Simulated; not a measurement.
# Timings for CH3Si: PBE, CCSDT(Q) and more

CH3Si has 5 atoms, and is taken here with a charge of +1 and with spin multiplicity 1. A run at the CCSDT(Q)/cc-pVTZ level (106 basis functions) finished in 8.0 s, on one NVIDIA H100 GPU and 2 threads of an AMD EPYC 7R13 (Zen 3).

Neighbour distances: Si–C 1.70 Å, Si–H 1.50 Å, C–H 1.08 to 1.09 Å. Single points, computed with an electronic-structure code. Settings: cc-pVTZ (106 functions).

| Method | Energy (hartree) | Correlation energy (hartree) | Wall time | Hardware | Notes |
| --- | --- | --- | --- | --- | --- |
| PBE | −328.77811 | – | 12 s | 1 thread, AMD EPYC 7R13 (Zen 3) | unrestricted |
| revPBE | −328.91974 | – | 7.5 s | 1 thread, AMD EPYC 7R13 (Zen 3) | unrestricted |
| r²SCAN | −328.93832 | – | 12 s | 1 thread, AMD EPYC 7R13 (Zen 3) | unrestricted |
| HF | −328.19595 | – | 3.0 s | 1 thread, AMD EPYC 7R13 (Zen 3) | unrestricted |
| B3LYP | −329.01228 | – | 8.5 s | 1 thread, AMD EPYC 7R13 (Zen 3) | unrestricted |
| PBE0 | −328.81476 | – | 6.5 s | 1 thread, AMD EPYC 7R13 (Zen 3) | unrestricted |
| ωB97M-V | −328.93868 | – | 33 s | 1 thread, AMD EPYC 7R13 (Zen 3) | unrestricted |
| B2PLYP | −328.82894 | – | 13 s | 1 thread, AMD EPYC 7R13 (Zen 3) | 6 frozen orbitals; unrestricted |
| RPA@PBE | −328.60097 | −0.43937 | 15 s | 1 thread, AMD EPYC 7R13 (Zen 3) | 6 frozen orbitals; unrestricted |
| CCSD(T) | −328.43566 | −0.30804 | 11 s | 1 thread, AMD EPYC 7R13 (Zen 3) | 6 frozen orbitals |
| CCSDT(Q) | −328.43792 | −0.31030 | 8.0 s | 1 × NVIDIA H100 + 2 threads, AMD EPYC 7R13 (Zen 3) | 6 frozen orbitals |

No ratio to PBE is drawn for the higher levels, because of different hardware or settings or searches for a lower state. ⟨S²⟩ of the unrestricted determinant reaches 1.01, against 0.00 for a pure spin state. CCSDT(Q) lies 2.26 millihartree below CCSD(T).

The CCSDT(Q) run was launched with `dft run in.yaml --threads 2 --pin off --events-out ev --progress --plain --max-ram 16896MiB --backend cuda --devices 0, --max-vram 18GiB`.

Times are wall-clock times, each measured once on a host shared with other jobs, which makes it rough. Other jobs may have used the GPU too. The program was a development build of December 2026, and later builds may differ in speed. Unless noted, its times include a search for a lower state from other starts. Results belong to these settings; their convergence is not shown here.
